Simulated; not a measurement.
# MoHOCl2F3: results and run times by method

MoHOCl2F3 has 8 atoms, and is taken here with a charge of +1 and with spin multiplicity 2. A run at the PBE0/def2-SVPD level (188 basis functions) took 57 s, on 2 threads of an Arm Neoverse V2.

Neighbour distances: Mo–Cl 2.26 to 2.32 Å, Mo–F 1.83 Å, Mo–O 1.82 Å, O–H 0.96 Å. Single point, computed with an electronic-structure code. Settings: x2c-TZVPPall (301 functions); unrestricted; scalar-relativistic. LC-ωPBE took 35 s on 4 threads of an Intel Xeon Platinum 8488C (Sapphire Rapids). Result: energy −5346.51095 hartree.

Another geometry was used too. Neighbour distances: Mo–Cl 2.28 to 2.32 Å, Mo–F 1.83 Å, Mo–O 1.81 Å, O–H 0.97 Å. Single point, computed with an electronic-structure code. Settings: def2-SVPD (188 functions); unrestricted; core potential. PBE0 took 57 s on 2 threads of an Arm Neoverse V2. Result: energy −1362.48983 hartree.

The PBE0/def2-SVPD run was launched with `dft run input.yaml --threads 2 --pin off --max-ram 6090MiB --events-out events.jsonl --progress --plain --runs-dir runs`.

Each time is the wall time of a single run on a shared host, where other jobs can slow it. The program was a development build of December 2026, and later builds may differ in speed. Unless noted, its times include a search for a lower state from other starts. The results hold for the settings shown, and need not be converged.
